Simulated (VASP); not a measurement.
# Ba3Na (Pm-3m) in VASP: elastic constants with PBEsol

Aim: the elastic constants of Ba3Na with PBEsol.

All numbers are computed with VASP 6.6.1; they aren't measurements. Logs are shortened: lines on timing, memory, paths and dates and some standing lists are left out, and cuts for length are marked.

### 1 The cell of the first run

Symmetry: Pm-3m, No. 221, cubic system. The conventional cell has a = 6.233 Å, b = 6.233 Å, c = 6.233 Å, α = 90.00°, β = 90.00°, γ = 90.00°. Within 5.8 Å of Na (site symmetry m-3m) lie 12 Ba at 4.41 Å. Ba (site symmetry 4/mmm) has 4 Na at 4.41 Å and 8 Ba at 4.41 Å within 5.8 Å.

### 2 Elastic constants, PBEsol

Input file INCAR:

```
SYSTEM = Ba3Na
PREC     = Accurate       ! precision mode
ENCUT    = 500            ! plane-wave cutoff, eV
EDIFF    = 1E-8           ! SCF threshold, eV
ISMEAR   = -1             ! smearing method
SIGMA    = 0.1            ! smearing width, eV
LREAL    = .False.        ! projectors in reciprocal space
LASPH    = .True.         ! aspherical terms in the spheres
NELM     = 120            ! most SCF steps
ALGO     = Normal         ! electronic algorithm
ISIF     = 3              ! what is computed and relaxed
LWAVE    = .False.        ! write WAVECAR
LCHARG   = .False.        ! write CHGCAR
GGA      = PS             ! functional
NBANDS   = 26             ! bands
IBRION   = 6              ! ionic algorithm
NFREE    = 2            
POTIM    = 0.015          ! step
NSW      = 1              ! ionic steps
GGA_COMPAT= .False.      
KPAR     = 4
```

Input file KPOINTS:

```
Automatic mesh
0
Gamma
  7 7 7
  0 0 0
```

Input file POSCAR:

```
Ba3Na
1.0
    6.2325870000      0.0000000000      0.0000000000
    0.0000000000      6.2325870000      0.0000000000
    0.0000000000      0.0000000000      6.2325870000
Na Ba
1 3
Direct
    0.0000000000      0.0000000000      0.0000000000
    0.0000000000      0.5000000000      0.5000000000
    0.5000000000      0.0000000000      0.5000000000
    0.5000000000      0.5000000000      0.0000000000
```

Potentials or basis: VASP PAW PBE potentials, release 64 (Na_pv, Ba_sv).

Command:

```
$ cat potpaw_PBE.64/Na_pv/POTCAR potpaw_PBE.64/Ba_sv/POTCAR > POTCAR
$ mpirun -np 4 vasp_std > vasp.out
```

OUTCAR:

```text
SYSTEM = Ba3Na
   PREC = Accurate
   ENCUT = 500
   EDIFF = 1E-8
   ISMEAR = -1
   LREAL = .False.
   LASPH = .True.
   NELM = 120
   ISIF = 3
   GGA = PS
   IBRION = 6
   NFREE = 2
   POTIM = 0.015
   NSW = 1

 ion  position               nearest neighbor table
   1  0.000  0.000  0.000-
   2  0.000  0.500  0.500-   3 4.41   4 4.41   4 4.41   3 4.41   3 4.41   4 4.41   4 4.41   3 4.41

   3  0.500  0.000  0.500-   2 4.41   4 4.41   4 4.41   2 4.41   4 4.41   4 4.41   2 4.41   2 4.41

   4  0.500  0.500  0.000-   2 4.41   3 4.41   2 4.41   3 4.41   3 4.41   3 4.41   2 4.41   2 4.41

  LATTYP: Found a simple cubic cell.
 ALAT       =     6.2325870000

  Lattice vectors:

 A1 = (   6.2325870000,   0.0000000000,   0.0000000000)
 A2 = (   0.0000000000,   6.2325870000,   0.0000000000)
 A3 = (   0.0000000000,   0.0000000000,   6.2325870000)

Analysis of symmetry for initial positions (statically):
=====================================================================
 Subroutine PRICEL returns:
 Original cell was already a primitive cell.

 Routine SETGRP: Setting up the symmetry group for a
 simple cubic supercell.

 Subroutine GETGRP returns: Found 48 space group operations
 (whereof 48 operations were pure point group operations)
 out of a pool of 48 trial point group operations.

The static configuration has the point symmetry O_h .

Analysis of symmetry for dynamics (positions and initial velocities):
=====================================================================
 Subroutine PRICEL returns:
 Original cell was already a primitive cell.

 Routine SETGRP: Setting up the symmetry group for a
 simple cubic supercell.

 Subroutine GETGRP returns: Found 48 space group operations
 (whereof 48 operations were pure point group operations)
 out of a pool of 48 trial point group operations.

The dynamic configuration has the point symmetry O_h .

 Subroutine INISYM returns: Found 48 space group operations
 (whereof 48 operations are pure point group operations),
 and found     1 'primitive' translations

----------------------------------------------------------------------------------------

                                     Primitive cell

  volume of cell :     242.1057

  direct lattice vectors                    reciprocal lattice vectors
     6.232587000  0.000000000  0.000000000     0.160447018  0.000000000  0.000000000
     0.000000000  6.232587000  0.000000000     0.000000000  0.160447018  0.000000000
     0.000000000  0.000000000  6.232587000     0.000000000  0.000000000  0.160447018

  length of vectors
     6.232587000  6.232587000  6.232587000     0.160447018  0.160447018  0.160447018

  position of ions in fractional coordinates (direct lattice)
     0.000000000  0.000000000  0.000000000
     0.000000000  0.500000000  0.500000000
     0.500000000  0.000000000  0.500000000
     0.500000000  0.500000000  0.000000000

  ion indices of the primitive-cell ions
   primitive index   ion index
                 1           1
                 2           2
                 3           3
                 4           4

----------------------------------------------------------------------------------------

[... 104 lines left out ...]

 number of electron      37.0000027 magnetization

 Free energy of the ion-electron system (eV)
  ---------------------------------------------------
  ext. energy  EPLUGINS =         0.00000000
  ---------------------------------------------------
  free energy    TOTEN  =        -7.64406746 eV

  energy without entropy =       -7.45778520  energy(sigma->0) =       -7.55092633

------------------------ aborting loop because EDIFF is reached ----------------------------------------

  FORCE on cell =-STRESS in cart. coord.  units (eV):
  Direction    XX          YY          ZZ          XY          YZ          ZX
  --------------------------------------------------------------------------------------
  -------------------------------------------------------------------------------------
  Total       -1.0625106     -1.0625106     -1.0625106      0.0000000     -0.0000000      0.0000000
  in kB       -7.0313513     -7.0313513     -7.0313513      0.0000000     -0.0000000      0.0000000
  external PRESSURE =      -7.0313513 kB  Pullay stress =       0.0000000 kB
[... 95 lines left out ...]
  FREE ENERGIE OF THE ION-ELECTRON SYSTEM (eV)
  ---------------------------------------------------
  free  energy   TOTEN  =        -7.6588149770 eV

  energy  without entropy=       -7.4719742923  energy(sigma->0) =       -7.56539463

[... ionic steps 4 to 16 ...]

--------------------------------------- Ionic step       17  -------------------------------------------

 number of electron      37.0000027 magnetization

------------------------ aborting loop because EDIFF is reached ----------------------------------------
[... 71 lines left out ...]
--------------------------------------- Ionic step       19  -------------------------------------------

 number of electron      37.0000027 magnetization

 Free energy of the ion-electron system (eV)
  ---------------------------------------------------
  ext. energy  EPLUGINS =         0.00000000
  ---------------------------------------------------
  free energy    TOTEN  =        -7.64394778 eV

  energy without entropy =       -7.45766055  energy(sigma->0) =       -7.55080416

 E-fermi :   1.1520     XC(G=0):  -7.1210

 val. band max:        1.0862712964   @ k =   0.2857   0.2857   0.4286
 cond. band min:       1.1879741010   @ k =   0.2857   0.0000   0.4286
 fundamental gap:      0.1017028046
 Fermi energy:         1.1519865239

 k-point     1 :       0.0000    0.0000    0.0000
  band No.  band energies     occupation
      1     -27.9464      2.00000
      2     -27.8995      2.00000
      3     -27.8995      2.00000
      4     -23.2311      2.00000
      5     -23.2311      2.00000
      6     -23.2311      2.00000
[... 685 lines left out ...]
     25       2.7026      0.00000
     26       3.2266      0.00000

 [... further k-points ...]
[... 5 lines left out ...]
  --------------------------------------------------------------------------------------
  -------------------------------------------------------------------------------------
  Total       -1.0621442     -1.0624277     -1.0624520      0.0000000      0.0000000      0.0000000
  in kB       -7.0289270     -7.0308030     -7.0309635      0.0000000      0.0000000      0.0000000
  external PRESSURE =      -7.0302312 kB  Pullay stress =       0.0000000 kB
[... 19 lines left out ...]
  FREE ENERGIE OF THE ION-ELECTRON SYSTEM (eV)
  ---------------------------------------------------
  free  energy   TOTEN  =        -7.6439477765 eV

  energy  without entropy=       -7.4576605493  energy(sigma->0) =       -7.55080416

 INTERNAL STRAIN TENSORS FROM STRAINED CELLS
 ============================================

 INTERNAL STRAIN TENSOR FOR ION    1 for displacements in x,y,z  (eV/Angst):
          X           Y           Z          XY          YZ          ZX
  --------------------------------------------------------------------------------
  x     0.00000     0.00000     0.00000     0.00000     0.00000     0.00000
  y     0.00000     0.00000     0.00000     0.00000     0.00000     0.00000
  z     0.00000     0.00000     0.00000     0.00000     0.00000     0.00000

 INTERNAL STRAIN TENSORS FROM DISPLACED ATOMS
 ============================================

 INTERNAL STRAIN TENSOR FOR ION    1 for displacements in x,y,z  (eV/Angst):
          X           Y           Z          XY          YZ          ZX
  --------------------------------------------------------------------------------
  x     0.00000     0.00000     0.00000     0.00000     0.00000     0.00000
  y     0.00000     0.00000     0.00000     0.00000     0.00000     0.00000
  z     0.00000     0.00000     0.00000     0.00000     0.00000     0.00000

 INTERNAL STRAIN TENSOR FOR ION    4 for displacements in x,y,z  (eV/Angst):
          X           Y           Z          XY          YZ          ZX
  --------------------------------------------------------------------------------
  x     0.00000     0.00000     0.00000     0.00000     0.00000     0.00000
  y     0.00000     0.00000     0.00000     0.00000     0.00000     0.00000
  z     0.00000     0.00000     0.00000     0.00000     0.00000     0.00000

 Eigenvectors and eigenvalues of the dynamical matrix
 ----------------------------------------------------

   1 f  =    2.696254 THz    16.941066 2PiTHz   89.937368 cm-1    11.150807 meV
             X         Y         Z           dx          dy          dz
      0.000000  0.000000  0.000000     0.419815   -0.865675   -0.000000
      0.000000  3.116293  3.116293     0.001191    0.173489    0.000000
      3.116293  0.000000  3.116293    -0.084135   -0.002456    0.000000
      3.116293  3.116293  0.000000    -0.084135    0.173489    0.000000
[... 71 lines left out ...]
  12 f/i=    0.016780 THz     0.105431 2PiTHz    0.559714 cm-1     0.069396 meV
             X         Y         Z           dx          dy          dz
      0.000000  0.000000  0.000000     0.001383   -0.168332   -0.147490
      0.000000  3.116293  3.116293     0.003482   -0.422970   -0.370601
      3.116293  0.000000  3.116293     0.003476   -0.423723   -0.370601
      3.116293  3.116293  0.000000     0.003476   -0.422970   -0.371261

--------------------------------------------------------------------------------------------------------

 ELASTIC MODULI CONTR FROM IONIC RELAXATION (kBar)
 Direction    XX          YY          ZZ          XY          YZ          ZX
 --------------------------------------------------------------------------------
 XX           0.0000      0.0000      0.0000      0.0000      0.0000      0.0000
 YY           0.0000      0.0000      0.0000      0.0000      0.0000      0.0000
 ZZ           0.0000      0.0000      0.0000      0.0000      0.0000      0.0000
 XY           0.0000      0.0000      0.0000      0.0000      0.0000      0.0000
 YZ           0.0000      0.0000      0.0000      0.0000      0.0000      0.0000
 ZX           0.0000      0.0000      0.0000      0.0000      0.0000      0.0000
 --------------------------------------------------------------------------------

 TOTAL ELASTIC MODULI (kBar)
 Direction    XX          YY          ZZ          XY          YZ          ZX
 --------------------------------------------------------------------------------
 XX          76.6693     68.7503     68.7503      0.0000      0.0000      0.0000
 YY          68.7503     76.6693     68.7503      0.0000      0.0000      0.0000
 ZZ          68.7503     68.7503     76.6693      0.0000     -0.0000      0.0000
 XY           0.0000      0.0000      0.0000     74.4654      0.0000      0.0000
 YZ           0.0000      0.0000     -0.0000      0.0000     74.4654      0.0000
 ZX           0.0000      0.0000      0.0000      0.0000      0.0000     74.4654
 --------------------------------------------------------------------------------
```

Run time: 12 min. Hardware: 4 MPI ranks of Intel Xeon 6975P-C (Granite Rapids), shared host; peak memory 0.96 GiB.

What came out:

* Elastic constants C11, C12, C44: 7, 6, 7 GPa
* Voigt bulk modulus: 6 GPa
* Highest phonon frequency at Γ: 90 cm⁻¹

Phonon frequencies in cm⁻¹ (negative: imaginary):
```
              q point                          frequencies
(0.000, 0.000, 0.000)  -1 -1 -1 45 45 45 74 74 74 90 90 90
```

Elastic tensor in Voigt notation (GPa, in the Cartesian axes of the cell as first typed):
```
7 6 6 0 0 0
6 7 6 0 0 0
6 6 7 0 0 0
0 0 0 7 0 0
0 0 0 0 7 0
0 0 0 0 0 7
```

Clamped-ion elastic tensor (GPa):
```
7 6 6 0 0 0
6 7 6 0 0 0
6 6 7 0 0 0
0 0 0 7 0 0
0 0 0 0 7 0
0 0 0 0 0 7
```

On the elastic constants: the cell is under a tension of 0.70 GPa (a pressure of −0.70 GPa), the mean of the first three numbers on the first "in kB" line of OUTCAR. With IBRION = 6, VASP's tables follow a convention in which the nine constants of the upper-left block (C11, C12, …, C33) lack the cell's pressure, while stability, moduli and sound speeds follow from the slopes of stress against strain, which include it. So 0.70 GPa was taken from those nine, and the others, such as C44, are unchanged. That makes C11 7 GPa in place of 8, and the Voigt bulk modulus 6 GPa in place of 7. The table in the OUTCAR excerpt is as VASP printed it.

Caveat: the PAW data sets were made with another functional, which shifts forces and pressure a little; spin-orbit coupling is left out, which moves the levels of the heavy elements.
